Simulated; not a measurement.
# B2NH3 at 2 levels of theory: results, times and hardware

B2NH3 (SMILES B1BN1) has 6 atoms, and is taken here as neutral and with spin multiplicity 3, which need not be its ground state. A run at the PBE0/def2-TZVPD level (138 basis functions) finished in 12 s, on 1 thread of an AMD EPYC (Zen 3). Every run below took under a minute.

Neighbour distances: B–N 1.41 Å, B–B 1.61 Å, N–H 1.02 Å, B–H 1.20 Å. Single point, run with an electronic-structure code. Settings: def2-TZVPD (138 functions); unrestricted. PBE0 took 12 s on 1 thread of an AMD EPYC (Zen 3). Result: energy −106.00288 hartree.

Another geometry was used too. Neighbour distances: B–N 1.40 Å, B–B 1.56 Å, N–H 1.01 Å, B–H 1.16 Å. Single point, run with an electronic-structure code. Settings: def2-SVP (57 functions); unrestricted; no search from other starts. r²SCAN-D4 took 3.3 s on 1 thread of an AMD EPYC (Zen 3). Result: energy −105.94351 hartree.

The PBE0/def2-TZVPD run was launched with `dft run input.yaml --threads 1 --pin off --max-ram 2610MiB --events-out events.jsonl --progress --plain --runs-dir runs`.

Each time is the wall time of a single run on a host shared with other jobs, which makes it rough. The program was a development build of December 2026, and later builds may differ in speed. Unless noted, its times include a search for a lower state from other starts. Results belong to these settings; their convergence is not shown here.
